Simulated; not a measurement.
# CH8InSi2: results and run times by method

CH8InSi2 (SMILES [SiH3]C[SiH2][InH+]) has 12 atoms, and is taken here with a charge of +1 and with spin multiplicity 1. A run at the CCSD(T)/def2-SVP level (116 basis functions) finished in 6.3 s, on 2 threads of an Intel Xeon 6975P-C (Granite Rapids). Every run below took under ten seconds.

Neighbour distances include: In–Si 2.60 Å, Si–C 1.88 Å, In–H 1.71 Å, Si–H 1.48 to 1.55 Å. Single points, run with an electronic-structure code. Settings: core potential. Each one ran with 2 threads of an Intel Xeon 6975P-C (Granite Rapids).

| Method | Basis | Energy (hartree) | Correlation energy (hartree) | HOMO–LUMO gap (eV) | Wall time | Notes |
| --- | --- | --- | --- | --- | --- | --- |
| PBE0 | def2-TZVPD (251 functions) | −811.52294 | – | 5.58 | 7.2 s | also forces |
| MP2 | def2-TZVPP (277 functions) | −810.10830 | −0.69613 | – | 5.4 s | 15 frozen orbitals |
| CCSD(T) | def2-SVP (116 functions) | −809.65342 | −0.49790 | – | 6.3 s | 15 frozen orbitals |

No ratio to PBE0/def2-TZVPD is drawn for MP2/def2-TZVPP or CCSD(T)/def2-SVP, since the runs differ in settings.

Another geometry was used too. Neighbour distances include: In–Si 2.82 Å, Si–C 1.89 to 1.95 Å, In–H 1.90 Å, Si–H 1.46 to 1.49 Å. Single point, computed with an electronic-structure code. Settings: def2-SVP (116 functions); no search from other starts; core potential. r²SCAN-D4 took 1.3 s on 2 threads of an Intel Xeon 6975P-C (Granite Rapids). Result: energy −811.53866 hartree, HOMO–LUMO gap 4.19 eV.

The CCSD(T)/def2-SVP run was launched with `dft run input.yaml --threads 2 --pin off --max-ram 4350MiB --events-out events.jsonl --progress --plain --runs-dir runs`.

Each time is the wall time of a single run on a host shared with other jobs, which makes it rough. The program was a development build of December 2026, and later builds may differ in speed. Unless noted, its times include a search for a lower state from other starts. Results belong to these settings; their convergence is not shown here.
